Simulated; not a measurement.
# How long does r²SCAN take for C4H7FN2Si?

C4H7FN2Si (SMILES Cc1ncn([SiH3])c1F) has 15 atoms, and is taken here as neutral and with spin multiplicity 1. A run at the r²SCAN-D4/def2-SVP level (151 basis functions) needed 1.7 s, on 4 threads of an Arm Neoverse V2. Every run below took under ten seconds.

Neighbour distances include: Si–N 1.76 Å, C–F 1.34 Å, C–N 1.29 to 1.37 Å, C–C 1.36 to 1.49 Å. Single points, computed with an electronic-structure code. Each run used 4 threads of an Arm Neoverse V2.
- r²SCAN-D4 (def2-SVP, 151 functions; no search from other starts): 1.7 s; energy −654.89632 hartree
- HF (STO-3G, 51 functions): 0.18 s; energy −644.83921 hartree

No ratio is drawn from the two times, since the runs differ in settings.

The r²SCAN-D4/def2-SVP run was launched with `dft run input.yaml --threads 4 --pin off --max-ram 7830MiB --events-out events.jsonl --progress --plain --runs-dir runs`.

Times are wall-clock times, each measured once on a shared host, where other jobs can slow it. The times of the program are those of a development build of December 2026. Unless noted, its times include a search for a lower state from other starts. The results hold for the settings shown, and need not be converged.
